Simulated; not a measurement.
# What LDA and r²SCAN cost for Si2SO3

The system is a crystal of composition Si2SO3. A relaxation of cell and atoms at the r²SCAN level (12 atoms, 4×4×4 k mesh) took 4.1 min, on 2 threads of an Arm Neoverse V1. Every run below took under five minutes.

Starting cell: 12 atoms, space group P222_1, edges of 5.100, 5.100 and 7.666 Å, angles of 90°, 16.62 Å³ per atom. Relaxation of cell and atoms, computed with an electronic-structure code. Settings: plane waves to 500 eV with PAW; a 4×4×4 k mesh; no spin polarisation. r²SCAN took 4.1 min on 2 threads of an Arm Neoverse V1. Result: relaxed volume 16.11 Å³/atom, gap 4.61 eV.

Starting cell: 12 atoms, space group P222_1, edges of 5.043, 5.043 and 7.613 Å, angles of 90°, 16.13 Å³ per atom. Relaxation of cell and atoms, run with an electronic-structure code. Settings: plane waves to 420 eV with PAW; a 6×6×4 k mesh; no spin polarisation. LDA took 2.5 min on 2 threads of a virtual AMD Turin (Zen 5). Result: relaxed volume 15.55 Å³/atom, gap 3.85 eV.

The r²SCAN run was launched with `dft run input.yaml --threads 2 --pin off --max-ram 5120MiB --backend cpu --events-out ev --progress --plain --runs-dir out`.

Times are wall-clock times, each measured once on a host shared with other jobs, which makes it rough. The program was a development build of December 2026, and later builds may differ in speed. Gaps are read on the k mesh, which can miss the band edges. The results hold for the settings shown, and need not be converged.
